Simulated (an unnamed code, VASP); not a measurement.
# What r²SCAN cost for AuGa

The system is a crystal of composition AuGa. A relaxation of cell and atoms at the r²SCAN level (2 atoms, 6×6×6 k mesh) needed 14 s in the unnamed code, on 1 thread of an Arm Neoverse V1.

Starting cell: 2 atoms, space group Pm-3m, edges of 3.056 Å, angles of 90°, 14.27 Å³ per atom. Relaxation of cell and atoms, computed with the unnamed code. Settings: plane waves to 500 eV with PAW; a 6×6×6 k mesh; no spin polarisation. r²SCAN took 14 s on 1 thread of an Arm Neoverse V1. Result: relaxed volume 17.30 Å³/atom, no gap.

Starting cell: 2 atoms, space group Pm-3m, edges of 3.183 Å, angles of 90°, 16.12 Å³ per atom. Relaxation of cell and atoms, run with VASP 6.6.1. Settings: plane waves to 500 eV with PAW (Au, Ga_d); an 8×8×8 k mesh; no spin polarisation. LDA result: relaxed volume 16.62 Å³/atom, no gap.

The r²SCAN run was launched with `dft run input.yaml --threads 1 --pin off --max-ram 2560MiB --backend cpu --events-out ev --progress --plain --runs-dir out`.

Times are wall-clock times, each measured once on a host shared with other jobs, which makes it rough. The unnamed code was a development build of December 2026, and later builds may differ in speed. The results hold for the settings shown, and need not be converged.
